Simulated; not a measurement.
# What HF and r²SCAN cost for C3H6Al

C3H6Al (SMILES C=[C](C)[AlH+]) has 10 atoms, and is taken here with a charge of +1 and with spin multiplicity 1. A run at the r²SCAN-D4/def2-SVP level (90 basis functions) took 2.7 s, on 1 thread of an Arm Neoverse V1. Every run below took under ten seconds.

Neighbour distances: Al–C 1.96 Å, C–C 1.34 to 1.52 Å, Al–H 1.54 Å, C–H 1.08 to 1.09 Å. Single points, computed with an electronic-structure code. Each run used 1 thread of an Arm Neoverse V1.

| Method | Basis | Energy (hartree) | Wall time | Notes |
| --- | --- | --- | --- | --- |
| r²SCAN-D4 | def2-SVP (90 functions) | −359.76521 | 2.7 s | no search from other starts |
| HF | STO-3G (30 functions) | −354.51760 | 0.18 s |  |

No ratio is drawn from the two times, since the runs differ in settings.

The r²SCAN-D4/def2-SVP run was launched with `dft run input.yaml --threads 1 --pin off --max-ram 2610MiB --events-out events.jsonl --progress --plain --runs-dir runs`.

Each time is the wall time of a single run on a host shared with other jobs, which makes it rough. The times of the program are those of a development build of December 2026. Unless noted, its times include a search for a lower state from other starts. Results belong to these settings; their convergence is not shown here.
